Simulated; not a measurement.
# How long does CCSD(T) take for C6H4BrN?

C6H4BrN (SMILES C#Cc1cc[nH]c1Br) has 12 atoms, and is taken here as neutral and with spin multiplicity 1. A run at the CCSD(T)/def2-SVP level (150 basis functions) needed 92 s, on 2 threads of an Arm Neoverse V2. Every run below took under five minutes.

Neighbour distances include: C–Br 1.87 Å, C–N 1.37 to 1.38 Å, C–C 1.21 to 1.44 Å, N–H 1.01 Å. Single points, computed with an electronic-structure code. Each run used 2 threads of an Arm Neoverse V2.

| Method | Basis | Energy (hartree) | Correlation energy (hartree) | Wall time | Notes |
| --- | --- | --- | --- | --- | --- |
| MP2 | def2-TZVPP (321 functions) | −2857.82823 | −1.41012 | 25 s | 16 frozen orbitals |
| CCSD(T) | def2-SVP (150 functions) | −2857.03023 | −1.24215 | 92 s | 16 frozen orbitals |

No cost ratio is given, since the runs differ in settings.

Another geometry was used too. Neighbour distances include: C–Br 1.88 Å, C–N 1.36 Å, C–C 1.20 to 1.42 Å, N–H 1.01 Å. Single point, computed with an electronic-structure code. Settings: def2-SVP (150 functions); no search from other starts. r²SCAN-D4 took 4.2 s on 2 threads of an Arm Neoverse V2. Result: energy −2859.17977 hartree, HOMO–LUMO gap 4.64 eV.

The CCSD(T)/def2-SVP run was launched with `dft run input.yaml --threads 2 --pin off --max-ram 5220MiB --events-out events.jsonl --progress --plain --runs-dir runs`.

Each time is the wall time of a single run on a shared host, where other jobs can slow it. The program was a development build of December 2026, and later builds may differ in speed. Unless noted, its times include a search for a lower state from other starts. Results belong to these settings; their convergence is not shown here.
